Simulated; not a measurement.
# Cs2SnAs2 at 2 levels of theory: results, times and hardware

The system is a crystal of composition Cs2SnAs2. A relaxation of cell and atoms at the r²SCAN+rVV10 level (5 atoms, 6×6×6 k mesh) took 2.1 min, on 2 threads of an Arm Neoverse V2.

Starting cell: 5 atoms, space group Immm, edges of 7.234 Å, angles of 149.3°, 108.4° and 79.9°, 35.96 Å³ per atom. Relaxation of cell and atoms, computed with an electronic-structure code. Settings: plane waves to 500 eV with PAW; a 6×6×6 k mesh; no spin polarisation. r²SCAN+rVV10 took 2.1 min on 2 threads of an Arm Neoverse V2. Result: relaxed volume 36.61 Å³/atom, no gap.

Starting cell: 5 atoms, space group Immm, edges of 8.236 Å, angles of 154.8°, 133.5° and 53.6°, 34.40 Å³ per atom. Relaxation of cell and atoms, run with an electronic-structure code. Settings: plane waves to 420 eV with PAW; a 5×5×5 k mesh; no spin polarisation. PBE took 67 s on 1 thread of an Arm Neoverse V2. Result: relaxed volume 42.70 Å³/atom, no gap.

The r²SCAN+rVV10 run was launched with `dft run input.yaml --threads 2 --pin off --max-ram 2211MiB --backend cpu --events-out ev --progress --plain --runs-dir out`.

Each time is the wall time of a single run on a shared host, where other jobs can slow it. The program was a development build of December 2026, and later builds may differ in speed. Results belong to these settings; their convergence is not shown here.
